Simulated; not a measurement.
# Timings for C26H27Cl3: PBE, PBE0 and more

C26H27Cl3 has 56 atoms, and is taken here with a charge of +1 and with spin multiplicity 2. A run at the PBE0-D4/def2-SVP level (553 basis functions) needed 13 s, on one NVIDIA H100 GPU and 2 threads of an AMD EPYC 7R13 (Zen 3). Every run below took under five minutes.

Neighbour distances: C–Cl 1.74 Å, C–C 1.40 to 1.54 Å, C–H 1.09 to 1.11 Å. Single points, computed with an electronic-structure code. Settings: def2-SVP (553 functions); unrestricted; no search from other starts; density fitting. Each run used one NVIDIA H100 GPU and 2 threads of an AMD EPYC 7R13 (Zen 3).
- LDA (started from an earlier run): 10 s; energy −2372.47324 hartree
- PBE-D4 (started from an earlier run): 11 s; energy −2384.42207 hartree
- PBE0-D4: 13 s; energy −2384.63874 hartree

No ratio to PBE-D4 is drawn for PBE0-D4, since the runs differ in settings.

The starting geometry is the same as above. Geometry optimisation, computed with an electronic-structure code. Settings: def2-SVP (553 functions); unrestricted; no search from other starts; density fitting. r²SCAN-D4 took 1.7 min on one NVIDIA H100 GPU and 2 threads of an AMD EPYC 7R13 (Zen 3). Result: energy −2385.56805 hartree.

The PBE0-D4 run was launched with `dft run in.yaml --threads 2 --pin off --events-out ev --progress --plain --max-ram 32768MiB --backend cuda --devices 0, --max-vram 18GiB`.

Each time is the wall time of a single run on a shared host, where other jobs can slow it. Other jobs may have used the GPU too. The program was a development build of December 2026, and later builds may differ in speed. Results belong to these settings; their convergence is not shown here.
